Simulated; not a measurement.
# Timings for Rb10Cl10: PBEsol and HSE06

The system is a slab of composition Rb10Cl10. A run at the HSE06 level (20 atoms, 4×4×1 k mesh) finished in 32 s, on one NVIDIA GB300 GPU and 8 threads of an Arm Neoverse V2. Every run below took under a minute.

Cell: 20 atoms, edges of 4.629, 4.629 and 42.460 Å, angles of 90°. Single point with forces, populations and analysis of states, computed with an electronic-structure code. Settings: plane waves to 420 eV with PAW; a 4×4×1 k mesh; no spin polarisation. HSE06 took 32 s on one NVIDIA GB300 GPU and 8 threads of an Arm Neoverse V2. Result: gap 6.08 eV, largest force 0.064 eV/Å.

Starting cell: 20 atoms, edges of 4.629, 4.629 and 42.460 Å, angles of 90°. Its atoms' positions may differ from those above. Relaxation of the atoms, run with an electronic-structure code. Further output: populations. Settings: plane waves to 420 eV with PAW; a 6×6×1 k mesh; no spin polarisation. PBEsol took 9.2 s on one NVIDIA GB300 GPU and 8 threads of an Arm Neoverse V2. Result: gap 4.79 eV.

The HSE06 run was launched with `dft run in.yaml --threads 8 --pin off --max-ram 118750MiB --runs-dir r --events-out ev --progress --plain --backend cuda --devices 0,`.

Each time is the wall time of a single run on a host shared with other jobs, which makes it rough. Other jobs may have used the GPU too. The program was a development build of December 2026, and later builds may differ in speed. Gaps lie between the cell's highest filled and lowest empty level on the k mesh. The results hold for the settings shown, and need not be converged.
